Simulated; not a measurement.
# Timings for GaH4: PBE, CCSDT(Q) and more

GaH4 has 5 atoms, and is taken here as neutral and with spin multiplicity 2. A run at the CCSDT(Q)/aug-cc-pVTZ level (151 basis functions) finished in 37 s, on one NVIDIA H100 GPU and 2 threads of an AMD EPYC 7R13 (Zen 3). Every run below took under a minute.

Neighbour distances: Ga–H 1.62 Å. Single points, computed with an electronic-structure code. Settings: aug-cc-pVTZ (151 functions); unrestricted.

| Method | Energy (hartree) | Correlation energy (hartree) | Wall time | Hardware | Notes |
| --- | --- | --- | --- | --- | --- |
| PBE | −1926.84133 | – | 13 s | 1 × NVIDIA H100 + 2 threads, AMD EPYC 7R13 (Zen 3) |  |
| B97M-V | −1926.77942 | – | 24 s | 1 × NVIDIA H100 + 2 threads, AMD EPYC 7R13 (Zen 3) |  |
| r²SCAN | −1927.12992 | – | 8.5 s | 1 × NVIDIA H100 + 2 threads, AMD EPYC 7R13 (Zen 3) | also forces |
| HF | −1925.45347 | – | 15 s | 1 thread, AMD EPYC 7R13 (Zen 3) |  |
| B3LYP | −1927.20048 | – | 24 s | 1 × NVIDIA H100 + 2 threads, AMD EPYC 7R13 (Zen 3) |  |
| PBE0 | −1926.87759 | – | 17 s | 1 × NVIDIA H100 + 2 threads, AMD EPYC 7R13 (Zen 3) | also forces |
| ωB97M-V | −1927.00642 | – | 10 s | 1 × NVIDIA H100 + 2 threads, AMD EPYC 7R13 (Zen 3) | also forces |
| B2PLYP | −1926.70743 | – | 12 s | 1 × NVIDIA H100 + 2 threads, AMD EPYC 7R13 (Zen 3) | 14 frozen orbitals |
| RPA@PBE | −1925.70821 | −0.30447 | 9.5 s | 1 × NVIDIA H100 + 2 threads, AMD EPYC 7R13 (Zen 3) | 14 frozen orbitals |
| CCSD(T) | −1925.58698 | −0.13348 | 22 s | 1 × NVIDIA H100 + 2 threads, AMD EPYC 7R13 (Zen 3) | 14 frozen orbitals; also forces |
| CCSDT(Q) | −1925.58810 | −0.13460 | 37 s | 1 × NVIDIA H100 + 2 threads, AMD EPYC 7R13 (Zen 3) | 14 frozen orbitals |

No ratio to PBE is drawn for the higher levels, because of different settings or searches for a lower state. CCSDT(Q) lies 1.12 millihartree below CCSD(T).

The CCSDT(Q) run was launched with `dft run in.yaml --threads 2 --pin off --events-out ev --progress --plain --max-ram 24576MiB --backend cuda --devices 0, --max-vram 18GiB`.

Times are wall-clock times, each measured once on a shared host, where other jobs can slow it. Other jobs may have used the GPU too. The program was a development build of December 2026, and later builds may differ in speed. Unless noted, its times include a search for a lower state from other starts. The results hold for the settings shown, and need not be converged.
